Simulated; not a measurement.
# Timings for CH4BClO: HF and PBE0

CH4BClO has 8 atoms, and is taken here as neutral and with spin multiplicity 1. A geometry optimisation at the PBE0/def2-SVP level (80 basis functions) took 23 s, on 2 threads of an Intel Xeon 6975P-C (Granite Rapids). Every run below took under a minute.

Neighbour distances at the start: B–Cl 1.69 Å, B–C 1.39 Å, O–H 0.96 to 0.97 Å, C–H 1.09 to 1.10 Å. No bond of normal length joins CH2BCl and H2O, which come within 2.18 Å. Geometry optimisation, run with an electronic-structure code. Settings: def2-SVP (80 functions). PBE0 took 23 s on 2 threads of an Intel Xeon 6975P-C (Granite Rapids). Result: energy −600.21750 hartree, dipole 5.47 D.

Another geometry was used too. Neighbour distances: B–Cl 1.70 Å, B–C 1.38 Å, O–H 0.94 Å, C–H 1.08 Å. No bond of normal length joins CH2BCl and H2O, which come within 3.90 Å. Single point with forces, run with an electronic-structure code. Settings: def2-SVPD (122 functions). HF took 2.1 s on 1 thread of an Arm Neoverse V2. Result: energy −598.98232 hartree, dipole 2.21 D.

The PBE0/def2-SVP run was launched with `dft run input.yaml --threads 2 --pin off --max-ram 3072MiB --backend cpu --events-out ev --progress --plain --runs-dir out`.

Each time is the wall time of a single run on a shared host, where other jobs can slow it. The program was a development build of December 2026, and later builds may differ in speed. Unless noted, its times include a search for a lower state from other starts. Results belong to these settings; their convergence is not shown here.
